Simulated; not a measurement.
# CH4ClFO2Si at 3 levels of theory: results, times and hardware

CH4ClFO2Si has 10 atoms, and is taken here with a charge of +1 and with spin multiplicity 2. A run at the ωB97X-V/def2-mTZVP level (142 basis functions) took 39 s, on 4 threads of an Arm Neoverse V1. Every run below took under a minute.

Neighbour distances include: C–Cl 1.80 Å, Si–F 1.59 Å, Si–O 1.64 Å, C–O 1.37 to 1.38 Å. Single points with forces, computed with an electronic-structure code. Settings: unrestricted. Each one ran with 4 threads of an Arm Neoverse V1.

| Method | Basis | Energy (hartree) | Wall time | Notes |
| --- | --- | --- | --- | --- |
| PBE-D4 | def2-mTZVPP (165 functions) | −1041.70280 | 11 s | scalar-relativistic |
| ωB97X | cc-pVDZ (112 functions) | −1040.09748 | 21 s |  |
| ωB97X-V | def2-mTZVP (142 functions) | −1040.08490 | 39 s |  |

No ratio to PBE-D4/def2-mTZVPP is drawn for ωB97X/cc-pVDZ or ωB97X-V/def2-mTZVP, since the runs differ in settings.

The ωB97X-V/def2-mTZVP run was launched with `dft run in.yaml --threads 4 --pin off --events-out ev --progress --plain --max-ram 10444MiB`.

Each time is the wall time of a single run on a shared host, where other jobs can slow it. The times of the program are those of a development build of December 2026. Unless noted, its times include a search for a lower state from other starts. Results belong to these settings; their convergence is not shown here.
